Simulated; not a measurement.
# CH3LiN at 2 levels of theory: results, times and hardware

CH3LiN (SMILES [LiH2][C][NH]) has 6 atoms, and is taken here as neutral and with spin multiplicity 2. A run at the r²SCAN-D4/def2-SVP level (52 basis functions) finished in 2.1 s, on 1 thread of an Arm Neoverse V1. Every run below took under ten seconds.

Neighbour distances: C–N 1.15 Å, Li–C 2.21 Å, N–H 1.00 Å, Li–H 1.56 Å. Single points, run with an electronic-structure code. Settings: unrestricted. Hardware for each run: 1 thread of an Arm Neoverse V1.
- r²SCAN-D4 (def2-SVP, 52 functions; no search from other starts): 2.1 s; energy −101.86980 hartree
- HF (STO-3G, 18 functions): 0.16 s; energy −100.03136 hartree

No cost ratio is given, since the runs differ in settings.

The r²SCAN-D4/def2-SVP run was launched with `dft run input.yaml --threads 1 --pin off --max-ram 2610MiB --events-out events.jsonl --progress --plain --runs-dir runs`.

Each time is the wall time of a single run on a shared host, where other jobs can slow it. The program was a development build of December 2026, and later builds may differ in speed. Unless noted, its times include a search for a lower state from other starts. Results belong to these settings; their convergence is not shown here.
